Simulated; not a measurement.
# Timings for SnN2H3F: HF and r²SCAN

SnN2H3F has 7 atoms, and is taken here as neutral and with spin multiplicity 1. A run at the r²SCAN-D4/def2-SVP level (83 basis functions) finished in 0.60 s, on 2 threads of an Intel Xeon 6975P-C (Granite Rapids). Every run below took under ten seconds.

Neighbour distances: Sn–F 2.08 Å, N–N 1.10 Å, Sn–H 2.05 Å. No bond of normal length joins SnHF, N2, H and H, which come within 0.81 Å. Single points, computed with an electronic-structure code. Each run used 2 threads of an Intel Xeon 6975P-C (Granite Rapids).

| Method | Basis | Energy (hartree) | HOMO–LUMO gap (eV) | Wall time | Notes |
| --- | --- | --- | --- | --- | --- |
| r²SCAN-D4 | def2-SVP (83 functions) | −425.21482 | 1.98 | 0.60 s | no search from other starts; core potential |
| HF | STO-3G (45 functions) | −6170.38300 | – | 0.22 s |  |

No cost ratio is given, since the runs differ in settings.

The r²SCAN-D4/def2-SVP run was launched with `dft run input.yaml --threads 2 --pin off --max-ram 4350MiB --events-out events.jsonl --progress --plain --runs-dir runs`.

Times are wall-clock times, each measured once on a shared host, where other jobs can slow it. The program was a development build of December 2026, and later builds may differ in speed. Unless noted, its times include a search for a lower state from other starts. The results hold for the settings shown, and need not be converged.
